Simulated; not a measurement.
# Si3F at 2 levels of theory: results, times and hardware

Si3F (SMILES F[Si+]=[Si]=[Si]) has 4 atoms, and is taken here with a charge of +1 and with spin multiplicity 1. A run at the r²SCAN-D4/def2-SVP level (68 basis functions) needed 7.2 s, on 1 thread of an AMD EPYC (Zen 3). Every run below took under ten seconds.

Neighbour distances: Si–Si 2.24 to 2.29 Å, Si–F 1.64 Å. Single points, run with an electronic-structure code. Each run used 1 thread of an AMD EPYC (Zen 3).
- r²SCAN-D4 (def2-SVP, 68 functions; no search from other starts): 7.2 s; energy −967.43283 hartree
- HF (STO-3G, 32 functions): 2.0 s; energy −954.52658 hartree

No ratio is drawn from the two times, since the runs differ in settings.

The r²SCAN-D4/def2-SVP run was launched with `dft run input.yaml --threads 1 --pin off --max-ram 2610MiB --events-out events.jsonl --progress --plain --runs-dir runs`.

Each time is the wall time of a single run on a host shared with other jobs, which makes it rough. The times of the program are those of a development build of December 2026. Unless noted, its times include a search for a lower state from other starts. Results belong to these settings; their convergence is not shown here.
